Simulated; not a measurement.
# Timings for C4H7B2N: HF and r²SCAN

C4H7B2N (SMILES BC1=CC=C(N)B1) has 14 atoms, and is taken here as neutral and with spin multiplicity 1. A run at the r²SCAN-D4/def2-SVP level (133 basis functions) finished in 5.7 s, on 2 threads of an AMD EPYC (Zen 3).

Neighbour distances include: C–N 1.35 Å, C–C 1.36 to 1.43 Å, B–C 1.52 to 1.62 Å, N–H 1.00 to 1.01 Å. Single points, computed with an electronic-structure code. Each one ran with 2 threads of an AMD EPYC (Zen 3).

| Method | Basis | Energy (hartree) | HOMO–LUMO gap (eV) | Wall time | Notes |
| --- | --- | --- | --- | --- | --- |
| r²SCAN-D4 | def2-SVP (133 functions) | −260.67298 | 1.49 | 5.7 s | no search from other starts |
| HF | STO-3G (42 functions) | −256.09431 | – | 0.76 s |  |

No ratio is drawn from the two times, since the runs differ in settings.

The r²SCAN-D4/def2-SVP run was launched with `dft run input.yaml --threads 2 --pin off --max-ram 5220MiB --events-out events.jsonl --progress --plain --runs-dir runs`.

Each time is the wall time of a single run on a host shared with other jobs, which makes it rough. The program was a development build of December 2026, and later builds may differ in speed. Unless noted, its times include a search for a lower state from other starts. Results belong to these settings; their convergence is not shown here.
